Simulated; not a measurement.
# How long does CCSD(T) take for C2H2F2OZr?

C2H2F2OZr has 8 atoms, and is taken here as neutral and with spin multiplicity 1. A run at the CCSD(T)/def2-SVP level (111 basis functions) finished in 11 s, on 2 threads of an Intel Xeon 6975P-C (Granite Rapids). Every run below took under a minute.

Neighbour distances include: Zr–F 1.90 Å, Zr–O 1.89 Å, Zr–C 2.19 Å, C–C 1.23 Å. Single points, computed with an electronic-structure code. Settings: core potential. Each one ran with 2 threads of an Intel Xeon 6975P-C (Granite Rapids).

| Method | Basis | Energy (hartree) | Correlation energy (hartree) | HOMO–LUMO gap (eV) | Dipole (D) | Wall time | Notes |
| --- | --- | --- | --- | --- | --- | --- | --- |
| PBE0 | def2-TZVPD (252 functions) | −399.33912 | – | 6.61 | 2.40 | 5.7 s | also forces |
| MP2 | def2-TZVPP (239 functions) | −398.91443 | −1.38677 | – | – | 3.6 s | 5 frozen orbitals |
| CCSD(T) | def2-SVP (111 functions) | −398.17877 | −1.10025 | – | – | 11 s | 5 frozen orbitals |

No ratio to PBE0/def2-TZVPD is drawn for MP2/def2-TZVPP or CCSD(T)/def2-SVP, since the runs differ in settings.

Another geometry was used too. Neighbour distances include: Zr–F 1.87 Å, Zr–O 1.86 Å, Zr–C 2.19 Å, C–C 1.21 Å. Single point, run with an electronic-structure code. Settings: def2-SVP (111 functions); no search from other starts; core potential. r²SCAN-D4 took 1.1 s on 2 threads of an Intel Xeon 6975P-C (Granite Rapids). Result: energy −399.14119 hartree.

The CCSD(T)/def2-SVP run was launched with `dft run input.yaml --threads 2 --pin off --max-ram 4350MiB --events-out events.jsonl --progress --plain --runs-dir runs`.

Each time is the wall time of a single run on a host shared with other jobs, which makes it rough. The program was a development build of December 2026, and later builds may differ in speed. Unless noted, its times include a search for a lower state from other starts. Results belong to these settings; their convergence is not shown here.
